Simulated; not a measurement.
# EuZn2Si2: results and run times by method

The system is a crystal of composition EuZn2Si2. A relaxation of cell and atoms at the r²SCAN level (5 atoms, 10×10×10 k mesh) needed 62 s, on 8 threads of an Arm Neoverse V2. Every run below took under five minutes.

Starting cell: 5 atoms, space group I4/mmm, edges of 5.913 Å, angles of 137.8°, 137.8° and 61.2°, 18.43 Å³ per atom. Relaxations of cell and atoms, run with an electronic-structure code. Further output: populations. Settings: a 10×10×10 k mesh; spin-polarised.

| Method | Basis | Relaxed volume (Å³/atom) | Gap (eV) | Net moment (μB) | Wall time | Hardware |
| --- | --- | --- | --- | --- | --- | --- |
| PBE | PAW, 420 eV | 18.41 | none | 6.91 | 31 s | 8 threads, Arm Neoverse V1 |
| PBEsol | PAW, 420 eV | 17.48 | none | 6.90 | 29 s | 8 threads, AMD EPYC 7R43 (Zen 3) |
| r²SCAN | PAW, 500 eV | 18.17 | none | 6.94 | 62 s | 8 threads, Arm Neoverse V2 |

No ratio to PBE is drawn for r²SCAN, since the runs differ in hardware and settings.

The r²SCAN run was launched with `dft run input.yaml --threads 8 --pin off --max-ram 14336MiB --backend cpu --events-out ev --progress --plain --runs-dir out`.

Each time is the wall time of a single run on a shared host, where other jobs can slow it. The program was a development build of December 2026, and later builds may differ in speed. Some runs may not have reached the lowest state. Results belong to these settings; their convergence is not shown here.
